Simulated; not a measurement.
# What PBEsol and HSE06 cost for Ge62Bi

The system is a supercell of composition Ge62Bi with a charge of −1 per cell. A run at the HSE06 level (63 atoms, 1×1×1 shifted k mesh) took 2.6 min, on one NVIDIA H100 GPU and 4 threads of an AMD EPYC 7R13 (Zen 3). Every run below took under five minutes.

Cell: 63 atoms, edges of 11.351 Å, angles of 90°, 23.22 Å³ per atom. Single point with forces, populations, fields on a grid and analysis of states, run with an electronic-structure code. Settings: plane waves to 420 eV with PAW; a 1×1×1 shifted k mesh; no spin polarisation; symmetry off. HSE06 took 2.6 min on one NVIDIA H100 GPU and 4 threads of an AMD EPYC 7R13 (Zen 3). Result: largest force 0.139 eV/Å.

At one k point in this cell, the results of HSE06 may be off.

Starting cell: 63 atoms, edges of 11.351 Å, angles of 90°, 23.22 Å³ per atom. Its atoms' positions may differ from those above. Relaxation of the atoms, run with an electronic-structure code. Further output: populations. Settings: plane waves to 420 eV with PAW; a 1×1×1 shifted k mesh; no spin polarisation; symmetry off. PBEsol took 19 s on one NVIDIA H100 GPU and 4 threads of an AMD EPYC 7R13 (Zen 3). Result: no gap.

The HSE06 run was launched with `dft run in.yaml --threads 4 --pin off --max-ram 42750MiB --runs-dir r --events-out ev --progress --plain --backend cuda --devices 0, --max-vram 37GiB`.

Each time is the wall time of a single run on a host shared with other jobs, which makes it rough. Other jobs may have used the GPU too. The program was a development build of December 2026, and later builds may differ in speed. The 1×1×1 mesh is coarse, and a denser one would cost more. The results hold for the settings shown, and need not be converged.
